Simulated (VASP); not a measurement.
# What LDA and r²SCAN cost for NaTa5N2

The system is a crystal of composition NaTa5N2. A run at the r²SCAN level (8 atoms, 4×4×3 k mesh) needed 5.8 min in VASP, with 1 MPI rank on an AMD EPYC (Zen 4). Every run below took under ten minutes.

Cell: 8 atoms, space group P4/mmm, edges of 4.227, 4.227 and 5.867 Å, angles of 90°, 13.10 Å³ per atom. Single points with forces and stress, computed with VASP 6.6.1. Settings: a 4×4×3 k mesh; no spin polarisation. Each run used 1 MPI rank on an AMD EPYC (Zen 4).
- LDA (plane waves to 600 eV with PAW (N, Na_pv, Ta_pv); also fields on a grid): 71 s; no gap, pressure 19.6 GPa, largest force 0.132 eV/Å
- r²SCAN (plane waves to 660 eV with PAW (N, Na_pv, Ta_pv)): 5.8 min; no gap, pressure 29.2 GPa, largest force 0.282 eV/Å

No cost ratio is given, since the runs differ in settings. The time of r²SCAN includes a first step with PBE, which took 94 s.

Each step of the r²SCAN run was launched with `mpirun -np 1 vasp_std > vasp.out`.

Times are wall-clock times, each measured once on a host shared with other jobs, which makes it rough. The results hold for the settings shown, and need not be converged.
